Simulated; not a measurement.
# Timings for C3H5Ga: r²SCAN and PBE0

C3H5Ga (SMILES [CH2]1[CH]2[CH2][Ga]12) has 9 atoms, and is taken here as neutral and with spin multiplicity 3, which need not be its ground state. A run at the PBE0/def2-TZVPD level (210 basis functions) took 49 s, on 2 threads of an Intel Xeon at 2.7 GHz. Every run below took under a minute.

Neighbour distances: Ga–C 2.32 to 2.36 Å, C–C 1.40 Å, C–H 1.09 to 1.10 Å. Single point, computed with an electronic-structure code. Settings: def2-TZVPD (210 functions); unrestricted. PBE0 took 49 s on 2 threads of an Intel Xeon at 2.7 GHz. Result: energy −2041.68523 hartree.

Another geometry was used too. Neighbour distances: Ga–C 2.30 to 2.35 Å, C–C 1.41 Å, C–H 1.09 to 1.10 Å. Single point, computed with an electronic-structure code. Settings: def2-SVP (99 functions); unrestricted; no search from other starts. r²SCAN-D4 took 5.7 s on 2 threads of an Intel Xeon at 2.7 GHz. Result: energy −2041.62750 hartree.

The PBE0/def2-TZVPD run was launched with `dft run input.yaml --threads 2 --pin off --max-ram 4350MiB --events-out events.jsonl --progress --plain --runs-dir runs`.

Times are wall-clock times, each measured once on a host shared with other jobs, which makes it rough. The times of the program are those of a development build of December 2026. Unless noted, its times include a search for a lower state from other starts. Results belong to these settings; their convergence is not shown here.
